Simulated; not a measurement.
# What r²SCAN and HSE06 cost for CaIn31As31

The system is a supercell of composition CaIn31As31 with a charge of +1 per cell. A run at the HSE06 level (63 atoms, 1×1×1 shifted k mesh) needed 5.6 min, on one NVIDIA H100 GPU and 11 threads of an AMD EPYC 7R13 (Zen 3).

Cell: 63 atoms, edges of 12.175 Å, angles of 90°, 28.64 Å³ per atom. Single points with forces, populations and analysis of states, run with an electronic-structure code. Settings: a 1×1×1 shifted k mesh; spin-polarised; symmetry off. Hardware for each run: one NVIDIA H100 GPU and 11 threads of an AMD EPYC 7R13 (Zen 3).

| Method | Basis | Gap (eV) | Largest force (eV/Å) | Net moment (μB) | Wall time |
| --- | --- | --- | --- | --- | --- |
| r²SCAN | PAW, 500 eV | none | 0.071 | 0.98 | 24 s |
| HSE06 | PAW, 420 eV | – | 0.213 | – | 5.6 min |

No cost ratio is given, since the runs differ in settings. At one k point in this cell, the results of HSE06 may be off.

The HSE06 run was launched with `dft run in.yaml --threads 11 --pin off --max-ram 161500MiB --runs-dir r --events-out ev --progress --plain --backend cuda --devices 0, --max-vram 75GiB`.

Times are wall-clock times, each measured once on a shared host, where other jobs can slow it. Other jobs may have used the GPU too. The times of the program are those of a development build of December 2026. With spin, its times can include a search for a lower state. The 1×1×1 mesh is coarse, and a denser one would cost more. The results hold for the settings shown, and need not be converged.
